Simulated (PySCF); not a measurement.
# The cost of calculations on CeH8O4

CeH8O4 has 13 atoms, and is taken here with a charge of +3 and with spin multiplicity 1. A run at the B3LYP level (129 basis functions) took 16 s in PySCF, on 2 threads of an Arm Neoverse V1, building on an earlier run. Every run below took under a minute.

Neighbour distances: Ce–O 2.42 Å, O–H 0.99 Å. Single points with forces, run with PySCF 2.14.0. Settings: Ce lcecp-1-SVP with ECP47, O def2-SVP, H def2-SVP (129 functions); density fitting; one f electron in the core, outside the multiplicity; started from an earlier run. Each one ran with 2 threads of an Arm Neoverse V1.

| Method | Energy (hartree) | HOMO–LUMO gap (eV) | Wall time |
| --- | --- | --- | --- |
| revPBE | −336.71032 | 5.88 | 15 s |
| M06-L | −336.73570 | 6.72 | 23 s |
| HF | −334.82685 | 17.11 | 4.6 s |
| B3LYP | −336.78425 | 8.01 | 16 s |

No ratio to revPBE is drawn for M06-L or B3LYP, because of a start from an earlier run.

The B3LYP run was launched with `OMP_NUM_THREADS=2 python run.py`.

Each time is the wall time of a single run on a shared host, where other jobs can slow it. The results hold for the settings shown, and need not be converged.
